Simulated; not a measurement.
BGe2H4Cl at 2 levels of theory: results, times and hardware

BGe2H4Cl (SMILES [BH2][GeH]1[Cl+][GeH-]1) has 8 atoms, and is taken here as neutral and with spin multiplicity 1. A run at the r²SCAN-D4/def2-SVP level (116 basis functions) finished in 2.1 s, on 2 threads of an Arm Neoverse V2. Every run below took under ten seconds.

Neighbour distances include: Ge–Ge 2.52 Å, Ge–Cl 2.34 to 2.38 Å, B–Ge 2.02 Å, Ge–H 1.55 to 1.62 Å. Single points, computed with an electronic-structure code. Hardware for each run: 2 threads of an Arm Neoverse V2.

Method     Basis                     Energy (hartree)  Wall time  Notes
r²SCAN-D4  def2-SVP (116 functions)  −4640.69480       2.1 s      no search from other starts
HF         STO-3G (54 functions)     −4584.77371       0.28 s

No ratio is drawn from the two times, since the runs differ in settings.

The r²SCAN-D4/def2-SVP run was launched with:
    dft run input.yaml --threads 2 --pin off --max-ram 4350MiB --events-out events.jsonl --progress --plain --runs-dir runs

Times are wall-clock times, each measured once on a host shared with other jobs, which makes it rough. The program was a development build of December 2026, and later builds may differ in speed. Unless noted, its times include a search for a lower state from other starts. Results belong to these settings; their convergence is not shown here.
